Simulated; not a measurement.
C2H5Si2: results and run times by method

C2H5Si2 has 9 atoms, and is taken here with a charge of +1 and with spin multiplicity 1. A run at the CCSD(T)/def2-TZVPP level (216 basis functions) took 39 s, on 2 threads of an Intel Xeon 6975P-C (Granite Rapids). Every run below took under a minute.

Neighbour distances: Si–Si 2.20 Å, Si–C 1.85 to 1.90 Å, C–H 1.09 to 1.11 Å. Single points, run with an electronic-structure code. Settings: def2-TZVPP (216 functions). Each run used 2 threads of an Intel Xeon 6975P-C (Granite Rapids).

Method     Energy (hartree)  Correlation energy (hartree)  HOMO–LUMO gap (eV)  Wall time  Notes
PBE-D4     −657.50617        –                             –                   2.2 s
r²SCAN-D4  −657.79583        –                             –                   4.7 s
B3LYP-D4   −657.95047        –                             –                   3.4 s
PBE0-D4    −657.56240        –                             5.27                3.3 s
ωB97M-V    −657.81846        –                             –                   8.5 s
CCSD(T)    −656.82267        −0.61818                      –                   39 s       12 frozen orbitals

At the same numerical settings on the same kind of machine, r²SCAN-D4 took about 2.1 times as long as PBE-D4, ωB97M-V about 3.9 times and CCSD(T) about 17 times.

The CCSD(T) run was launched with:
    dft run in.yaml --threads 2 --pin off --events-out ev --progress --plain --max-ram 4352MiB

Times are wall-clock times, each measured once on a host shared with other jobs, which makes it rough. The times of the program are those of a development build of December 2026. Unless noted, its times include a search for a lower state from other starts. The results hold for the settings shown, and need not be converged.
